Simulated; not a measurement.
# Timings for C2H7OSb: BLYP, CCSD(T) and more

C2H7OSb (SMILES C[O][SbH][CH3]) has 11 atoms, and is taken here as neutral and with spin multiplicity 1. A run at the CCSD(T)/def2-TZVPP level (241 basis functions) took 3.2 min, on 4 threads of an Arm Neoverse V2. Every run below took under five minutes.

Neighbour distances include: Sb–O 1.98 Å, C–Sb 2.15 Å, C–O 1.40 Å, Sb–H 1.71 Å. Single points, run with an electronic-structure code. Settings: core potential. Hardware for each run: 4 threads of an Arm Neoverse V2.

| Method | Basis | Energy (hartree) | Correlation energy (hartree) | HOMO–LUMO gap (eV) | Dipole (D) | Wall time | Notes |
| --- | --- | --- | --- | --- | --- | --- | --- |
| BLYP-D4 | def2-TZVPP (241 functions) | −395.85977 | – | 4.10 | – | 1.8 s |  |
| revPBE | def2-TZVPP (241 functions) | −395.95025 | – | – | – | 1.7 s |  |
| B97M-V | def2-TZVPP (241 functions) | −395.93223 | – | 4.59 | – | 8.0 s |  |
| r²SCAN-D4 | def2-TZVPP (241 functions) | −395.95993 | – | 4.62 | 1.47 | 3.9 s | also forces |
| BHLYP-D4 | def2-TZVPP (241 functions) | −395.80326 | – | 7.92 | – | 2.5 s |  |
| HSE06-D4 | def2-TZVPP (241 functions) | −395.77135 | – | 5.34 | – | 2.7 s |  |
| PBE0-D4 | def2-TZVPP (241 functions) | −395.78226 | – | 6.10 | – | 2.5 s |  |
| B2PLYP | def2-TZVPP (241 functions) | −395.61593 | – | – | – | 4.9 s | 7 frozen orbitals |
| MP2 | def2-QZVPP (463 functions) | −395.22435 | −1.23288 | – | – | 18 s | 7 frozen orbitals |
| RPA@PBE | def2-TZVPP (241 functions) | −395.40745 | −1.48125 | – | – | 5.5 s | 7 frozen orbitals |
| CCSD(T) | def2-TZVPP (241 functions) | −394.99081 | −1.01006 | – | – | 3.2 min | 7 frozen orbitals |

With matching settings and hardware, B2PLYP/def2-TZVPP took about 2.8 times as long as BLYP-D4/def2-TZVPP, RPA@PBE/def2-TZVPP about 3.1 times and CCSD(T)/def2-TZVPP about 110 times. No ratio to BLYP-D4/def2-TZVPP is drawn for r²SCAN-D4/def2-TZVPP or MP2/def2-QZVPP, since the runs differ in settings.

The CCSD(T)/def2-TZVPP run was launched with `dft run in.yaml --threads 4 --pin off --events-out ev --progress --plain --max-ram 10444MiB`.

Each time is the wall time of a single run on a shared host, where other jobs can slow it. The times of the program are those of a development build of December 2026. Unless noted, its times include a search for a lower state from other starts. Results belong to these settings; their convergence is not shown here.
